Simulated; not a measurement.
# CGaS: results and run times by method

CGaS has 3 atoms, and is taken here with a charge of +1 and with spin multiplicity 3, which need not be its ground state. A run at the CCSDT(Q)/cc-pVDZ level (59 basis functions) took 87 s, on 1 thread of an Intel Xeon Platinum 8488C (Sapphire Rapids). Every run below took under five minutes.

Neighbour distances: Ga–S 2.40 Å, Ga–C 1.87 Å, C–S 1.73 Å. Single points, computed with an electronic-structure code. Settings: cc-pVDZ (59 functions). Hardware for each run: 1 thread of an Intel Xeon Platinum 8488C (Sapphire Rapids).

| Method | Energy (hartree) | Correlation energy (hartree) | Wall time | Notes |
| --- | --- | --- | --- | --- |
| PBE | −2360.19079 | – | 3.5 s | unrestricted |
| revPBE | −2360.48408 | – | 3.5 s | unrestricted |
| r²SCAN | −2360.63362 | – | 7.5 s | unrestricted |
| HF | −2358.23807 | – | 4.7 s | unrestricted |
| B3LYP | −2360.75751 | – | 4.5 s | unrestricted |
| PBE0 | −2360.25582 | – | 4.8 s | unrestricted |
| ωB97M-V | −2360.55990 | – | 18 s | unrestricted |
| B2PLYP | −2360.10900 | – | 12 s | 20 frozen orbitals; unrestricted |
| MP2 | −2358.50222 | −0.27645 | 10 s | 20 frozen orbitals; restricted open-shell |
| RPA@PBE | −2358.65134 | −0.45857 | 6.0 s | 20 frozen orbitals; unrestricted |
| CCSD(T) | −2358.53819 | −0.30012 | 40 s | 20 frozen orbitals; unrestricted |
| BCCD(T) | −2358.53959 | −0.30152 | 40 s | 20 frozen orbitals; unrestricted |
| CCSDT(Q) | −2358.54264 | −0.30456 | 87 s | 20 frozen orbitals; unrestricted |

No ratio to PBE is drawn for the higher levels, because of different settings or searches for a lower state. ⟨S²⟩ of the unrestricted determinant reaches 2.36, against 2.00 for a pure spin state. CCSDT(Q) lies 4.45 millihartree below CCSD(T). The T1 diagnostic reaches 0.090, so coupled cluster is less dependable here than usual.

The CCSDT(Q) run was launched with `dft run in.yaml --threads 1 --pin off --events-out ev --progress --plain --max-ram 2393MiB`.

Each time is the wall time of a single run on a host shared with other jobs, which makes it rough. The times of the program are those of a development build of December 2026. Unless noted, its times include a search for a lower state from other starts. Results belong to these settings; their convergence is not shown here.
